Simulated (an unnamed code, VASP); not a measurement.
# Timings for ZrNi3: PBE and r²SCAN

The system is a crystal of composition ZrNi3. A run at the r²SCAN level (8 atoms, 2×2×2 shifted k mesh) finished in 7.1 min in VASP, with 1 MPI rank on an AMD EPYC 9R14 (Zen 4).

Starting cell: 8 atoms, space group P6_3/mmc, edges of 5.312, 5.312 and 4.313 Å, angles of 90°, 90° and 120°, 13.18 Å³ per atom. Relaxation of cell and atoms, computed with the unnamed code. Further output: fields on a grid. Settings: plane waves to 420 eV with PAW; a 12×12×10 k mesh; no spin polarisation; PBE. Result: relaxed volume 13.19 Å³/atom, no gap.

Another cell: 8 atoms, space group P1, edges of 5.275, 5.372 and 4.283 Å, angles of 90.8°, 91.2° and 116.8°, 13.54 Å³ per atom. Single point with forces, stress and populations, computed with VASP 6.6.1. Settings: plane waves to 660 eV with PAW (Ni, Zr_sv); a 2×2×2 shifted k mesh; spin-polarised. r²SCAN took 7.1 min with 1 MPI rank on an AMD EPYC 9R14 (Zen 4). Result: gap 0.66 eV, pressure −1.7 GPa, largest force 3.205 eV/Å.

The forces show that the atoms are well away from equilibrium. The time of r²SCAN includes a first step with PBE, which took 1.7 min.

Each step of the r²SCAN run was launched with `mpirun -np 1 vasp_std > vasp.out`.

Times are wall-clock times, each measured once on a host shared with other jobs, which makes it rough. Gaps are read on the k mesh, which can miss the band edges. The 2×2×2 mesh is coarse, and a denser one would cost more. Some runs may not have reached the lowest state. Results belong to these settings; their convergence is not shown here.
